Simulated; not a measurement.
# CH4AlBF2Mg: results and run times by method

CH4AlBF2Mg has 10 atoms, and is taken here as neutral and with spin multiplicity 1. A run at the r²SCAN-D4/def2-SVP level (112 basis functions) needed 2.2 s, on 2 threads of an Arm Neoverse V1.

Neighbour distances include: Mg–Al 2.75 Å, Al–F 1.66 to 1.81 Å, Mg–F 1.88 Å, Mg–C 2.42 Å. Single points, run with an electronic-structure code. Each run used 2 threads of an Arm Neoverse V1.
- r²SCAN-D4 (def2-SVP, 112 functions; no search from other starts): 2.2 s; energy −707.12246 hartree
- HF (STO-3G, 42 functions): 0.20 s; energy −696.36122 hartree

No ratio is drawn from the two times, since the runs differ in settings.

The r²SCAN-D4/def2-SVP run was launched with `dft run input.yaml --threads 2 --pin off --max-ram 4350MiB --events-out events.jsonl --progress --plain --runs-dir runs`.

Each time is the wall time of a single run on a host shared with other jobs, which makes it rough. The times of the program are those of a development build of December 2026. Unless noted, its times include a search for a lower state from other starts. Results belong to these settings; their convergence is not shown here.
